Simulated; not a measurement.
# The cost of calculations on SiN2H2F

SiN2H2F (SMILES F[SiH]1[N]N1) has 6 atoms, and is taken here as neutral and with spin multiplicity 2. A run at the r²SCAN-D4/def2-SVP level (70 basis functions) finished in 3.3 s, on 1 thread of an Intel Xeon Platinum 8259CL (Cascade Lake).

Neighbour distances include: Si–F 1.60 Å, Si–N 1.71 to 1.74 Å, N–N 1.39 Å, Si–H 1.43 Å. Single points, run with an electronic-structure code. Settings: unrestricted. Hardware for each run: 1 thread of an Intel Xeon Platinum 8259CL (Cascade Lake).
- r²SCAN-D4 (def2-SVP, 70 functions; no search from other starts): 3.3 s; energy −499.62005 hartree
- HF (STO-3G, 26 functions): 0.26 s; energy −492.20477 hartree

No ratio is drawn from the two times, since the runs differ in settings.

The r²SCAN-D4/def2-SVP run was launched with `dft run input.yaml --threads 1 --pin off --max-ram 2610MiB --events-out events.jsonl --progress --plain --runs-dir runs`.

Times are wall-clock times, each measured once on a shared host, where other jobs can slow it. The program was a development build of December 2026, and later builds may differ in speed. Unless noted, its times include a search for a lower state from other starts. Results belong to these settings; their convergence is not shown here.
